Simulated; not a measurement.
# The cost of calculations on BSiH3S

BSiH3S has 6 atoms, and is taken here as neutral and with spin multiplicity 1. A run at the CCSD(T)/def2-TZVPP level (157 basis functions) needed 13 s, on 2 threads of an Arm Neoverse V2. Every run below took under a minute.

Neighbour distances: Si–S 2.21 Å, B–Si 1.97 Å, S–H 1.36 Å, Si–H 1.51 Å. Single points, computed with an electronic-structure code. Settings: def2-TZVPP (157 functions). Hardware for each run: 2 threads of an Arm Neoverse V2.

| Method | Energy (hartree) | Correlation energy (hartree) | HOMO–LUMO gap (eV) | Wall time | Notes |
| --- | --- | --- | --- | --- | --- |
| PBE-D4 | −713.80889 | – | – | 1.4 s |  |
| r²SCAN-D4 | −714.08706 | – | – | 2.9 s |  |
| B3LYP-D4 | −714.20866 | – | – | 1.7 s |  |
| PBE0-D4 | −713.86310 | – | 3.65 | 1.6 s |  |
| ωB97M-V | −714.09091 | – | – | 6.0 s |  |
| CCSD(T) | −713.16680 | −0.47919 | – | 13 s | 11 frozen orbitals |

With matching settings and hardware, r²SCAN-D4 took about 2.1 times as long as PBE-D4, ωB97M-V about 4.5 times and CCSD(T) about 9.3 times.

The CCSD(T) run was launched with `dft run in.yaml --threads 2 --pin off --events-out ev --progress --plain --max-ram 4352MiB`.

Each time is the wall time of a single run on a shared host, where other jobs can slow it. The program was a development build of December 2026, and later builds may differ in speed. Unless noted, its times include a search for a lower state from other starts. The results hold for the settings shown, and need not be converged.
